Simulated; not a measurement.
Timings for AlHClF: PBE and BHLYP

AlHClF has 4 atoms, and is taken here as neutral and with spin multiplicity 1. A geometry optimisation at the BHLYP-D4/def2-mTZVP level (66 basis functions) needed 21 s, on 1 thread of an Intel Xeon 6975P-C (Granite Rapids). Every run below took under a minute.

Neighbour distances at the start: Al–Cl 2.15 Å, F–H 0.92 Å. No bond of normal length joins AlCl and HF, which come within 2.76 Å. Geometry optimisation, run with an electronic-structure code. Settings: def2-mTZVP (66 functions). BHLYP-D4 took 21 s on 1 thread of an Intel Xeon 6975P-C (Granite Rapids). Result: energy −803.14801 hartree, dipole 4.15 D.

Neighbour distances at the start: Al–Cl 2.16 Å, F–H 0.93 Å. No bond of normal length joins AlCl and HF, which come within 2.76 Å. Geometry optimisation, run with an electronic-structure code. Settings: def2-SVP (55 functions). PBE-D4 took 5.0 s on 1 thread of an Intel Xeon 6975P-C (Granite Rapids). Result: energy −802.40021 hartree, dipole 3.30 D.

The BHLYP-D4/def2-mTZVP run was launched with:
    dft run input.yaml --threads 1 --pin off --max-ram 2048MiB --backend cpu --events-out ev --progress --plain --runs-dir out

Times are wall-clock times, each measured once on a host shared with other jobs, which makes it rough. The times of the program are those of a development build of December 2026. Unless noted, its times include a search for a lower state from other starts. The results hold for the settings shown, and need not be converged.
